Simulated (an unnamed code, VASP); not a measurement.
# KLuS2 at 6 levels of theory: results, times and hardware

The system is a crystal of composition KLuS2.

Cell: 4 atoms, space group R-3m, edges of 7.648 Å, angles of 29.9°, 24.68 Å³ per atom. Single points, computed with VASP 6.6.1. Settings: a 4×4×4 k mesh; no spin polarisation.

| Method | Basis | Gap (eV) | Pressure (GPa) | Largest force (eV/Å) | Notes |
| --- | --- | --- | --- | --- | --- |
| PBE | PAW (K_sv, Lu, S), 600 eV | 2.30 | 1.2 | 0.079 | also forces and stress |
| r²SCAN | PAW (K_sv, Lu, S), 660 eV | 2.70 | 0.4 | 0.037 | also forces and stress |
| G₀W₀@PBEsol | PAW (K_sv_GW, Lu, S_GW), 500 eV | 3.75 | – | – | 281 bands; screening to 100 eV; PRECFOCK = Fast |

The 3.75 eV of G₀W₀@PBEsol is a quasiparticle gap; its starting point has 2.17 eV.

The cell is the same as above. Single points with forces and stress, run with the unnamed code. Settings: a 6×6×6 k mesh; no spin polarisation.

| Method | Basis | Gap (eV) | Pressure (GPa) | Largest force (eV/Å) | Wall time | Hardware | Notes |
| --- | --- | --- | --- | --- | --- | --- | --- |
| PBE | PAW, 420 eV | 2.31 | 1.0 | 0.058 | 2.8 s | 4 threads, Arm Neoverse N1 |  |
| r²SCAN | PAW, 500 eV | 2.70 | 0.0 | 0.001 | 7.7 s | 2 threads, Arm Neoverse V1 |  |
| HSE06 | PAW, 420 eV | 3.31 | 0.7 | 0.045 | 4.2 min | 4 threads, Arm Neoverse V1 | also bands on a path and fields on a grid |

No ratio to PBE is drawn for r²SCAN or HSE06, since the runs differ in hardware and settings. The gap is 1.00 eV wider with HSE06 than with PBE.

Starting cell: 4 atoms, space group R-3m, edges of 7.634 Å, angles of 30°, 24.61 Å³ per atom. Relaxations at fixed volume, computed with the unnamed code. Settings: an 8×8×8 k mesh; no spin polarisation. Each one ran with 4 threads of an Arm Neoverse V1.

| Method | Basis | Gap (eV) | Wall time |
| --- | --- | --- | --- |
| PBE-D4 | PAW, 420 eV | 2.29 | 13 s |
| r²SCAN-D3(BJ)-ATM | PAW, 500 eV | 2.69 | 29 s |

No cost ratio is given, since the runs differ in settings.

Each step of the G₀W₀@PBEsol run was launched with `mpirun -np 1 vasp_std > vasp.out`.

Each time is the wall time of a single run on a shared host, where other jobs can slow it. The unnamed code was a development build of December 2026, and later builds may differ in speed. Gaps are read on the k mesh, which can miss the band edges. Results belong to these settings; their convergence is not shown here.
